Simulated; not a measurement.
# C3H2LiN at 2 levels of theory: results, times and hardware

C3H2LiN has 7 atoms, and is taken here as neutral and with spin multiplicity 1. A run at the r²SCAN-D4/def2-SVP level (75 basis functions) finished in 3.3 s, on 1 thread of an Arm Neoverse N1.

Neighbour distances include: C–N 1.45 to 1.54 Å, C–C 1.44 to 1.47 Å, Li–N 1.89 Å, Li–C 1.88 Å. Single points, run with an electronic-structure code. Each run used 1 thread of an Arm Neoverse N1.

| Method | Basis | Energy (hartree) | Wall time | Notes |
| --- | --- | --- | --- | --- |
| r²SCAN-D4 | def2-SVP (75 functions) | −177.39576 | 3.3 s | no search from other starts |
| HF | STO-3G (27 functions) | −174.24633 | 0.22 s |  |

No ratio is drawn from the two times, since the runs differ in settings.

The r²SCAN-D4/def2-SVP run was launched with `dft run input.yaml --threads 1 --pin off --max-ram 2610MiB --events-out events.jsonl --progress --plain --runs-dir runs`.

Each time is the wall time of a single run on a host shared with other jobs, which makes it rough. The program was a development build of December 2026, and later builds may differ in speed. Unless noted, its times include a search for a lower state from other starts. The results hold for the settings shown, and need not be converged.
